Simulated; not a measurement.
# Timings for C4H9ClSi: r²SCAN and PBE0

C4H9ClSi (SMILES C=C[Si](C)(C)Cl) has 15 atoms, and is taken here as neutral and with spin multiplicity 3, which need not be its ground state. A run at the PBE0/def2-SVPD level (203 basis functions) finished in 26 s, on 2 threads of an AMD EPYC (Zen 3). Every run below took under a minute.

Neighbour distances: Si–Cl 2.09 Å, Si–C 1.87 Å, C–C 1.34 Å, C–H 1.10 Å. Single point, computed with an electronic-structure code. Settings: def2-SVPD (203 functions); unrestricted. PBE0 took 26 s on 2 threads of an AMD EPYC (Zen 3). Result: energy −906.64299 hartree.

Another geometry was used too. Neighbour distances: Si–Cl 2.05 Å, Si–C 1.89 to 1.90 Å, C–C 1.32 Å, C–H 1.08 to 1.09 Å. Single point, run with an electronic-structure code. Settings: def2-SVP (137 functions); unrestricted; no search from other starts. r²SCAN-D4 took 12 s on 2 threads of an AMD EPYC (Zen 3). Result: energy −906.93858 hartree.

The PBE0/def2-SVPD run was launched with `dft run input.yaml --threads 2 --pin off --max-ram 5220MiB --events-out events.jsonl --progress --plain --runs-dir runs`.

Each time is the wall time of a single run on a host shared with other jobs, which makes it rough. The program was a development build of December 2026, and later builds may differ in speed. Unless noted, its times include a search for a lower state from other starts. The results hold for the settings shown, and need not be converged.
